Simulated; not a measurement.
# C3H4N2O2 at 11 levels of theory: results, times and hardware

C3H4N2O2 (SMILES CNC(=O)N=C=O) has 11 atoms, and is taken here as neutral and with spin multiplicity 1. A run at the CCSD(T)/def2-TZVPP level (273 basis functions) took 7.4 min, on 4 threads of an Arm Neoverse V2. Every run below took under ten minutes.

Neighbour distances: C–O 1.16 to 1.21 Å, C–N 1.21 to 1.44 Å, N–H 1.00 Å, C–H 1.09 Å. Single points, run with an electronic-structure code. Each run used 4 threads of an Arm Neoverse V2.

| Method | Basis | Energy (hartree) | Correlation energy (hartree) | HOMO–LUMO gap (eV) | Dipole (D) | Wall time | Notes |
| --- | --- | --- | --- | --- | --- | --- | --- |
| LDA | def2-TZVPP (273 functions) | −373.86331 | – | 5.23 | – | 1.4 s |  |
| revPBE-D4 | def2-TZVPP (273 functions) | −376.78476 | – | 5.36 | – | 2.3 s |  |
| B97M-V | def2-TZVPP (273 functions) | −376.80046 | – | 6.05 | – | 11 s |  |
| r²SCAN-D4 | def2-TZVPP (273 functions) | −376.66705 | – | 5.86 | 4.00 | 6.0 s | also forces |
| HSE06-D4 | def2-TZVPP (273 functions) | −376.42638 | – | 6.94 | – | 3.8 s |  |
| PBE0-D4 | def2-TZVPP (273 functions) | −376.44488 | – | 7.72 | – | 3.5 s |  |
| r²SCANh-D4 | def2-TZVPP (273 functions) | −376.64164 | – | 6.74 | – | 6.5 s |  |
| B2PLYP | def2-TZVPP (273 functions) | −376.58362 | – | – | – | 7.5 s | 7 frozen orbitals |
| MP2 | def2-QZVPP (519 functions) | −376.17402 | −1.41876 | – | – | 33 s | 7 frozen orbitals |
| RPA@PBE | def2-TZVPP (273 functions) | −376.69003 | −2.03676 | – | – | 9.0 s | 7 frozen orbitals |
| CCSD(T) | def2-TZVPP (273 functions) | −376.13332 | −1.39439 | – | – | 7.4 min | 7 frozen orbitals |

At the same numerical settings on the same kind of machine, B2PLYP/def2-TZVPP took about 5.2 times as long as LDA/def2-TZVPP, RPA@PBE/def2-TZVPP about 6.2 times and CCSD(T)/def2-TZVPP about 300 times. No ratio to LDA/def2-TZVPP is drawn for r²SCAN-D4/def2-TZVPP or MP2/def2-QZVPP, since the runs differ in settings.

The CCSD(T)/def2-TZVPP run was launched with `dft run in.yaml --threads 4 --pin off --events-out ev --progress --plain --max-ram 10444MiB`.

Times are wall-clock times, each measured once on a host shared with other jobs, which makes it rough. The times of the program are those of a development build of December 2026. Unless noted, its times include a search for a lower state from other starts. The results hold for the settings shown, and need not be converged.
